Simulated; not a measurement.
# C2H2AlP: results and run times by method

C2H2AlP (SMILES C1[C-]2[Al+][P]12) has 6 atoms, and is taken here as neutral and with spin multiplicity 1. A run at the r²SCAN-D4/def2-SVP level (74 basis functions) needed 2.4 s, on 1 thread of an Arm Neoverse V1. Every run below took under ten seconds.

Neighbour distances include: Al–P 2.64 Å, C–P 1.72 to 1.87 Å, Al–C 1.98 Å, C–C 1.47 Å. Single points, run with an electronic-structure code. Each run used 1 thread of an Arm Neoverse V1.
- r²SCAN-D4 (def2-SVP, 74 functions; no search from other starts): 2.4 s; energy −660.76627 hartree
- HF (STO-3G, 30 functions): 0.16 s; energy −651.73388 hartree

No cost ratio is given, since the runs differ in settings.

The r²SCAN-D4/def2-SVP run was launched with `dft run input.yaml --threads 1 --pin off --max-ram 2610MiB --events-out events.jsonl --progress --plain --runs-dir runs`.

Each time is the wall time of a single run on a shared host, where other jobs can slow it. The times of the program are those of a development build of December 2026. Unless noted, its times include a search for a lower state from other starts. Results belong to these settings; their convergence is not shown here.
